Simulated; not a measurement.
# CH3PSi2 at 3 levels of theory: results, times and hardware

CH3PSi2 (SMILES C1[SiH]2[Si]#P12) has 7 atoms, and is taken here as neutral and with spin multiplicity 1. A run at the CCSD(T)/def2-TZVP level (160 basis functions) took 17 s, on 2 threads of an Intel Xeon Platinum 8259CL (Cascade Lake). Every run below took under a minute.

Neighbour distances include: Si–P 2.21 to 2.46 Å, Si–Si 2.32 Å, C–P 1.85 Å, Si–C 1.90 Å. Single points, computed with an electronic-structure code. Each run used 2 threads of an Intel Xeon Platinum 8259CL (Cascade Lake).
- r²SCAN-D4 (def2-SVP, 83 functions; no search from other starts): 1.5 s; energy −959.76043 hartree, HOMO–LUMO gap 1.96 eV
- HF (STO-3G, 35 functions): 0.22 s; energy −947.14963 hartree

No ratio is drawn from the two times, since the runs differ in settings.

Another geometry was used too. Neighbour distances include: Si–P 2.21 to 2.36 Å, Si–Si 2.30 Å, C–P 1.90 Å, Si–C 1.87 Å. Single point, run with an electronic-structure code. Settings: def2-TZVP (160 functions). CCSD(T) (16 frozen orbitals) took 17 s on 2 threads of an Intel Xeon Platinum 8259CL (Cascade Lake). Result: energy −958.78469 hartree, correlation energy −0.59856 hartree.

The CCSD(T)/def2-TZVP run was launched with `dft run input.yaml --threads 2 --pin off --max-ram 4350MiB --events-out events.jsonl --progress --plain --runs-dir runs`.

Each time is the wall time of a single run on a host shared with other jobs, which makes it rough. The times of the program are those of a development build of December 2026. Unless noted, its times include a search for a lower state from other starts. The results hold for the settings shown, and need not be converged.
